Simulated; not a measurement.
CH6BLiSi at 6 levels of theory: results, times and hardware

CH6BLiSi has 10 atoms, and is taken here as neutral and with spin multiplicity 1. A run at the CCSD(T)/def2-TZVPP level (207 basis functions) finished in 57 s, on 2 threads of an Arm Neoverse V2. Every run below took under a minute.

Neighbour distances include: B–Si 2.02 Å, Li–Si 2.57 Å, B–C 1.46 Å, Li–C 2.06 Å. Single points, run with an electronic-structure code. Settings: def2-TZVPP (207 functions). Each run used 2 threads of an Arm Neoverse V2.

Method     Energy (hartree)  Correlation energy (hartree)  HOMO–LUMO gap (eV)  Wall time  Notes
PBE-D4     −363.32582        –                             –                   2.5 s
r²SCAN-D4  −363.52602        –                             –                   4.9 s
B3LYP-D4   −363.65339        –                             –                   3.1 s
PBE0-D4    −363.37423        –                             5.18                3.1 s
ωB97M-V    −363.52152        –                             –                   11 s
CCSD(T)    −362.97477        −0.53389                      –                   57 s       7 frozen orbitals

With matching settings and hardware, r²SCAN-D4 took about 1.9 times as long as PBE-D4, ωB97M-V about 4.2 times and CCSD(T) about 23 times.

The CCSD(T) run was launched with:
    dft run in.yaml --threads 2 --pin off --events-out ev --progress --plain --max-ram 4352MiB

Each time is the wall time of a single run on a shared host, where other jobs can slow it. The program was a development build of December 2026, and later builds may differ in speed. Unless noted, its times include a search for a lower state from other starts. Results belong to these settings; their convergence is not shown here.
